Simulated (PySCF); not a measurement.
# Timings for C3H10O2Si2: ωB97X-D and PBE0

C3H10O2Si2 (SMILES COC1C[SiH]1O[SiH3]) has 17 atoms, and is taken here as neutral and with spin multiplicity 1. An NMR calculation at the PBE0/pcSseg-1 level (183 basis functions) needed 38 s in PySCF, on 1 thread of an Intel Xeon Platinum 8488C (Sapphire Rapids). Every run below took under a minute.

Neighbour distances include: Si–O 1.62 to 1.63 Å, Si–C 1.88 to 1.89 Å, C–O 1.40 to 1.41 Å, C–C 1.55 Å. NMR calculations, run with PySCF 2.14.0 (with in-house routines). Settings: density fitting. Each run used 1 thread of an Intel Xeon Platinum 8488C (Sapphire Rapids).
- PBE0 (pcSseg-1, 183 functions; also field gradients): 38 s; mean C shielding 140.1 ppm, mean H shielding 28.06 ppm, HOMO–LUMO gap 6.26 eV
- ωB97X-D (cc-pVDZ, 156 functions; continuum solvent, chloroform): 33 s; mean C shielding 155.6 ppm, mean H shielding 28.29 ppm, HOMO–LUMO gap 9.98 eV

No ratio is drawn from the two times, since the runs differ in settings.

Each time is the wall time of a single run on a host shared with other jobs, which makes it rough. The results hold for the settings shown, and need not be converged.
